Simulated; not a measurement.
# The cost of calculations on NbC2

The system is a crystal of composition NbC2. A run at the r²SCAN level (6 atoms, 8×8×6 k mesh) finished in 15 s, on 1 thread of an Intel Xeon 6975P-C (Granite Rapids). Every run below took under five minutes.

Cell: 6 atoms, space group C2/c, edges of 3.758, 3.758 and 5.981 Å, angles of 85.3°, 85.3° and 90.2°, 13.98 Å³ per atom. Single points with forces and stress, run with an electronic-structure code. Settings: an 8×8×6 k mesh; no spin polarisation. Hardware for each run: 1 thread of an Intel Xeon 6975P-C (Granite Rapids).

| Method | Basis | Gap (eV) | Pressure (GPa) | Largest force (eV/Å) | Wall time | Notes |
| --- | --- | --- | --- | --- | --- | --- |
| PBE | PAW, 420 eV | none | 0.0 | 0.002 | 81 s | also bands on a path, DOS, Bader charges, populations and fields on a grid |
| r²SCAN | PAW, 500 eV | none | −1.7 | 0.180 | 15 s |  |

No cost ratio is given, since the runs differ in settings.

The r²SCAN run was launched with `dft run input.yaml --threads 1 --pin off --max-ram 2560MiB --backend cpu --events-out ev --progress --plain --runs-dir out`.

Times are wall-clock times, each measured once on a host shared with other jobs, which makes it rough. The times of the program are those of a development build of December 2026. The results hold for the settings shown, and need not be converged.
